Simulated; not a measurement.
# K2PtC2: results and run times by method

The system is a crystal of composition K2PtC2. A run at the HSE06 level (5 atoms, 6×6×4 k mesh) finished in 91 s, on 4 threads of an Arm Neoverse V2. Every run below took under five minutes.

Cell: 5 atoms, space group P-3m1, edges of 5.122, 5.122 and 5.215 Å, angles of 90°, 90° and 120°, 23.70 Å³ per atom. Single points with forces and stress, computed with an electronic-structure code. Settings: a 6×6×4 k mesh; no spin polarisation.
- PBE (plane waves to 420 eV with PAW): 2.2 s on 4 threads of an Arm Neoverse N1; gap 0.97 eV, pressure 1.4 GPa, largest force 0.431 eV/Å
- r²SCAN (plane waves to 500 eV with PAW): 6.1 s on 2 threads of an Arm Neoverse V1; gap 1.09 eV, pressure 0.0 GPa, largest force 0.001 eV/Å
- HSE06 (plane waves to 420 eV with PAW; also bands on a path): 91 s on 4 threads of an Arm Neoverse V2; gap 1.67 eV, pressure 0.4 GPa, largest force 0.571 eV/Å
- PBE0 (plane waves to 420 eV with PAW; also bands on a path): 94 s on 4 threads of an Arm Neoverse V2; gap 2.33 eV, pressure 0.4 GPa, largest force 0.675 eV/Å

No ratio to PBE is drawn for r²SCAN, HSE06 or PBE0, since the runs differ in hardware and settings. From PBE to HSE06 the gap goes from 0.97 to 1.67 eV.

Starting cell: 5 atoms, space group P-3m1, edges of 5.198, 5.198 and 5.240 Å, angles of 90°, 90° and 120°, 24.52 Å³ per atom. Relaxations of cell and atoms, computed with an electronic-structure code. Settings: a 6×6×4 k mesh; no spin polarisation. Each run used 4 threads of an Arm Neoverse V2.
- PBEsol (plane waves to 420 eV with PAW; also fields on a grid): 5.1 s; relaxed volume 23.37 Å³/atom, gap 0.88 eV
- r²SCAN (plane waves to 500 eV with PAW): 11 s; relaxed volume 23.70 Å³/atom, gap 1.09 eV

No ratio is drawn from the two times, since the runs differ in settings.

The HSE06 run was launched with `dft run input.yaml --threads 4 --pin off --max-ram 5529MiB --backend cpu --events-out ev --progress --plain --runs-dir out`.

Times are wall-clock times, each measured once on a shared host, where other jobs can slow it. The program was a development build of December 2026, and later builds may differ in speed. Gaps are read on the k mesh, which can miss the band edges. The results hold for the settings shown, and need not be converged.
